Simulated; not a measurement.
# C2H8InNOSi at 11 levels of theory: results, times and hardware

C2H8InNOSi has 14 atoms, and is taken here as neutral and with spin multiplicity 1. A run at the CCSD(T)/def2-TZVPP level (328 basis functions) finished in 13 s, on one NVIDIA H100 GPU and 2 threads of an AMD EPYC 7R13 (Zen 3). Every run below took under a minute.

Neighbour distances include: In–Si 2.57 Å, In–N 2.57 Å, Si–O 1.66 Å, Si–C 1.90 Å. Single points, computed with an electronic-structure code. Settings: core potential. Hardware for each run: one NVIDIA H100 GPU and 2 threads of an AMD EPYC 7R13 (Zen 3).

| Method | Basis | Energy (hartree) | Correlation energy (hartree) | HOMO–LUMO gap (eV) | Dipole (D) | Wall time | Notes |
| --- | --- | --- | --- | --- | --- | --- | --- |
| BLYP-D4 | def2-TZVPP (328 functions) | −690.64195 | – | 3.99 | – | 2.3 s |  |
| revPBE-D4 | def2-TZVPP (328 functions) | −690.69507 | – | 4.02 | – | 2.2 s |  |
| B97M-V | def2-TZVPP (328 functions) | −690.64035 | – | 4.37 | – | 3.0 s |  |
| r²SCAN-D4 | def2-TZVPP (328 functions) | −690.67016 | – | 4.40 | 3.24 | 2.8 s | also forces |
| HSE06-D4 | def2-TZVPP (328 functions) | −690.36421 | – | 5.06 | – | 2.4 s |  |
| PBE0-D4 | def2-TZVPP (328 functions) | −690.38407 | – | 5.80 | – | 2.1 s |  |
| ωB97X-V | def2-TZVPP (328 functions) | −690.60553 | – | 9.67 | – | 2.7 s |  |
| B2PLYP | def2-TZVPP (328 functions) | −690.23407 | – | – | – | 2.6 s | 13 frozen orbitals |
| MP2 | def2-QZVPP (620 functions) | −689.42335 | −1.45071 | – | – | 4.1 s | 13 frozen orbitals |
| RPA@PBE | def2-TZVPP (328 functions) | −689.76692 | −1.89778 | – | – | 2.7 s | 13 frozen orbitals |
| CCSD(T) | def2-TZVPP (328 functions) | −689.23584 | −1.28317 | – | – | 13 s | 13 frozen orbitals |

No ratio to BLYP-D4/def2-TZVPP is drawn for the higher levels, because of different settings or a GPU on a shared host.

The CCSD(T)/def2-TZVPP run was launched with `dft run in.yaml --threads 2 --pin off --events-out ev --progress --plain --max-ram 31744MiB --backend cuda --devices 0, --max-vram 18GiB`.

Each time is the wall time of a single run on a host shared with other jobs, which makes it rough. Other jobs may have used the GPU too. The program was a development build of December 2026, and later builds may differ in speed. Unless noted, its times include a search for a lower state from other starts. Results belong to these settings; their convergence is not shown here.
